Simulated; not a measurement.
# BaRh2 at 2 levels of theory: results, times and hardware

The system is a crystal of composition BaRh2. A relaxation of cell and atoms at the r²SCAN level (3 atoms, 6×6×6 k mesh) finished in 29 s, on 1 thread of a virtual AMD Turin (Zen 5). Every run below took under a minute.

Starting cell: 3 atoms, space group Fm-3m, edges of 4.428 Å, angles of 60°, 20.46 Å³ per atom. Relaxations of cell and atoms, run with an electronic-structure code. Settings: a 6×6×6 k mesh; no spin polarisation.

| Method | Basis | Relaxed volume (Å³/atom) | Gap (eV) | Wall time | Hardware |
| --- | --- | --- | --- | --- | --- |
| PBE | PAW, 420 eV | 23.60 | none | 7.4 s | 1 thread, Arm Neoverse V1 |
| r²SCAN | PAW, 500 eV | 22.69 | none | 29 s | 1 thread, virtual AMD Turin (Zen 5) |

No cost ratio is given, since the runs differ in hardware and settings.

The r²SCAN run was launched with `dft run input.yaml --threads 1 --pin off --max-ram 3072MiB --backend cpu --events-out ev --progress --plain --runs-dir out`.

Times are wall-clock times, each measured once on a host shared with other jobs, which makes it rough. The times of the program are those of a development build of December 2026. Results belong to these settings; their convergence is not shown here.
